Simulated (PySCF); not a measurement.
What ωB97X-D and PBE0 cost for C4H10OSi2

C4H10OSi2 (SMILES [SiH3]OC1C=CC[SiH2]1) has 17 atoms, and is taken here as neutral and with spin multiplicity 1. An NMR calculation at the PBE0/pcSseg-1 level (183 basis functions) took 25 s in PySCF, on 1 thread of an Arm Neoverse V2.

Neighbour distances include: Si–O 1.67 Å, Si–C 1.90 to 1.93 Å, C–O 1.42 Å, C–C 1.34 to 1.51 Å. NMR calculations, computed with PySCF 2.14.0 (with in-house routines). Settings: pcSseg-1 (183 functions); density fitting. Each run used 1 thread of an Arm Neoverse V2.

Method   Mean C shielding (ppm)  Mean H shielding (ppm)  HOMO–LUMO gap (eV)  Wall time  Notes
PBE0     90.9                    26.88                   7.10                25 s       continuum solvent, chloroform; also field gradients
ωB97X-D  91.8                    27.12                   10.73               29 s

No cost ratio is given, since the runs differ in settings.

Times are wall-clock times, each measured once on a host shared with other jobs, which makes it rough. The results hold for the settings shown, and need not be converged.
